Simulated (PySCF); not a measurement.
# How long does PBE0 take for C4H3N2?

C4H3N2 (SMILES [c]1ccncn1) has 9 atoms, and is taken here as neutral and with spin multiplicity 2. A run at the PBE0-D3(BJ)/def2-TZVP level (204 basis functions) finished in 28 s in PySCF, on 1 thread of an Arm Neoverse N1. Every run below took under five minutes.

Neighbour distances: C–N 1.28 to 1.34 Å, C–C 1.39 to 1.40 Å, C–H 1.09 to 1.10 Å. Single points, computed with PySCF 2.14.0 (with in-house routines). Settings: def2-TZVP (204 functions); unrestricted; density fitting. Hardware for each run: 1 thread of an Arm Neoverse N1.

| Method | Energy (hartree) | Dipole (D) | Wall time |
| --- | --- | --- | --- |
| BLYP-D3(BJ) | −263.68412 | 1.66 | 32 s |
| PBE-D3(BJ) | −263.43669 | 1.66 | 32 s |
| r²SCAN-D3(BJ) | −263.60130 | 1.72 | 76 s |
| PBE0-D3(BJ) | −263.44139 | 1.72 | 28 s |

On like hardware and at like settings, PBE0-D3(BJ) took about 0.88 times as long as PBE-D3(BJ). A ratio under one can come from fewer iterations or a quieter host. No ratio to PBE-D3(BJ) is drawn for r²SCAN-D3(BJ), since the runs differ in settings.

Each time is the wall time of a single run on a shared host, where other jobs can slow it. Results belong to these settings; their convergence is not shown here.
